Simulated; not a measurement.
# The cost of calculations on Si3NH6F

Si3NH6F has 11 atoms, and is taken here with a charge of −1 and with spin multiplicity 2. A run at the RPA@HF/6-31G* level (94 basis functions) needed 3.0 s, on 4 threads of an Arm Neoverse V2. Every run below took under a minute.

Neighbour distances include: Si–Si 2.34 to 2.35 Å, Si–F 1.61 Å, Si–N 1.72 to 1.75 Å, Si–H 1.48 to 1.49 Å. Single point with forces, computed with an electronic-structure code. Settings: def2-mTZVP (122 functions); restricted open-shell. B97M-V took 56 s on 4 threads of an Arm Neoverse V2. Result: energy −1026.55344 hartree.

Another geometry was used too. Neighbour distances include: Si–Si 2.16 to 2.60 Å, Si–F 1.48 Å, Si–N 1.58 to 1.61 Å, Si–H 1.37 Å. The geometry need not be a minimum. Single point, run with an electronic-structure code. Settings: 6-31G* (94 functions); unrestricted; scalar-relativistic. RPA@HF (17 frozen orbitals) took 3.0 s on 4 threads of an Arm Neoverse V2. Result: energy −1026.42677 hartree, correlation energy −0.66583 hartree.

The RPA@HF/6-31G* run was launched with `dft run in.yaml --threads 4 --pin off --events-out ev --progress --plain --max-ram 10444MiB`.

Times are wall-clock times, each measured once on a host shared with other jobs, which makes it rough. The program was a development build of December 2026, and later builds may differ in speed. Unless noted, its times include a search for a lower state from other starts. The results hold for the settings shown, and need not be converged.
